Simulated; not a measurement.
# AlB2Sb3 at 2 levels of theory: results, times and hardware

The system is a crystal of composition AlB2Sb3. A run at the r²SCAN level (12 atoms, 6×6×6 k mesh) finished in 2.3 min, on 1 thread of an Intel Xeon at 2.7 GHz. Every run below took under five minutes.

Cell: 12 atoms, space group Cmc2_1, edges of 6.833, 6.833 and 6.454 Å, angles of 90°, 90° and 59.9°, 21.74 Å³ per atom. Single points, run with an electronic-structure code. Settings: a 6×6×6 k mesh; no spin polarisation. Each one ran with 1 thread of an Intel Xeon at 2.7 GHz.
- PBE (plane waves to 420 eV with PAW; started from an earlier run; also analysis of states): 99 s; gap 0.60 eV
- r²SCAN (plane waves to 500 eV with PAW; also forces and stress): 2.3 min; gap 0.77 eV, pressure −1.1 GPa, largest force 0.131 eV/Å

No cost ratio is given, since the runs differ in settings.

The r²SCAN run was launched with `dft run input.yaml --threads 1 --pin off --max-ram 2560MiB --backend cpu --events-out ev --progress --plain --runs-dir out`.

Times are wall-clock times, each measured once on a host shared with other jobs, which makes it rough. The times of the program are those of a development build of December 2026. Gaps are read on the k mesh, which can miss the band edges. The results hold for the settings shown, and need not be converged.
